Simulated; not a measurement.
# How long does MP2 take for Nb3S7?

Nb3S7 has 10 atoms, and is taken here with a charge of −1 and with spin multiplicity 3, which need not be its ground state. A run at the MP2/def2-SVPD level (291 basis functions) needed 73 s, on 4 threads of an Arm Neoverse V1, building on an earlier run.

Neighbour distances: Nb–Nb 2.92 to 3.75 Å, Nb–S 2.18 to 2.54 Å. Single points, run with an electronic-structure code. Settings: unrestricted; no search from other starts. Hardware for each run: 4 threads of an Arm Neoverse V1.
- PBE-D4 (def2-SVP, 219 functions; core potential; started from an earlier run): 19 s; energy −2956.96484 hartree
- revPBE-D4 (def2-SVP, 219 functions; core potential; started from an earlier run): 22 s; energy −2957.73408 hartree
- r²SCAN-D4 (def2-SVP, 219 functions; core potential; started from an earlier run): 60 s; energy −2957.97879 hartree
- HF (STO-3G, 144 functions): 69 s; energy −13900.91129 hartree
- PBE0-D4 (def2-SVP, 219 functions; core potential; started from an earlier run): 40 s; energy −2957.03787 hartree
- MP2 (def2-SVPD, 291 functions; 35 frozen orbitals; core potential; started from an earlier run): 73 s; energy −2953.53081 hartree, correlation energy −2.07392 hartree

No ratio to PBE-D4/def2-SVP is drawn for r²SCAN-D4/def2-SVP, PBE0-D4/def2-SVP or MP2/def2-SVPD, because of different settings or a start from an earlier run. ⟨S²⟩ of the unrestricted determinant reaches 2.26, against 2.00 for a pure spin state.

The MP2/def2-SVPD run was launched with `dft run in.yaml --threads 4 --pin off --events-out ev --progress --plain --max-ram 6963MiB`.

Each time is the wall time of a single run on a host shared with other jobs, which makes it rough. The times of the program are those of a development build of December 2026. Results belong to these settings; their convergence is not shown here.
